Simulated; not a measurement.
# VCu3Te3Se: results and run times by method

The system is a crystal of composition VCu3Te3Se. A run at the HSE06 level (8 atoms, 4×4×4 k mesh) took 5.9 min, on 4 threads of an Arm Neoverse V2. Every run below took under ten minutes.

Cell: 8 atoms, space group R3m, edges of 5.829 Å, angles of 89°, 24.75 Å³ per atom. Single points with forces, stress and bands on a path, computed with an electronic-structure code. Settings: a 4×4×4 k mesh; no spin polarisation. Hardware for each run: 4 threads of an Arm Neoverse V2.
- PBE (plane waves to 420 eV with PAW): 20 s; gap 0.50 eV, pressure 1.6 GPa, largest force 0.281 eV/Å
- r²SCAN (plane waves to 500 eV with PAW): 17 s; gap 0.65 eV, pressure 0.0 GPa, largest force 0.003 eV/Å
- HSE06 (plane waves to 420 eV with PAW): 5.9 min; gap 1.10 eV, pressure 0.2 GPa, largest force 0.374 eV/Å
- PBE0 (plane waves to 420 eV with PAW): 5.9 min; gap 1.75 eV, pressure 0.1 GPa, largest force 0.392 eV/Å

No ratio to PBE is drawn for r²SCAN, HSE06 or PBE0, since the runs differ in settings. The gap is 0.60 eV wider with HSE06 than with PBE.

Starting cell: 8 atoms, space group R3m, edges of 5.877 Å, angles of 88.9°, 25.36 Å³ per atom. Relaxation of cell and atoms, run with an electronic-structure code. Further output: fields on a grid. Settings: plane waves to 500 eV with PAW; a 4×4×4 k mesh; no spin polarisation. r²SCAN took 74 s on 4 threads of an Arm Neoverse V2. Result: relaxed volume 24.75 Å³/atom, gap 0.65 eV.

The HSE06 run was launched with `dft run input.yaml --threads 4 --pin off --max-ram 5529MiB --backend cpu --events-out ev --progress --plain --runs-dir out`.

Times are wall-clock times, each measured once on a host shared with other jobs, which makes it rough. The times of the program are those of a development build of December 2026. Gaps are read on the k mesh, which can miss the band edges. Results belong to these settings; their convergence is not shown here.
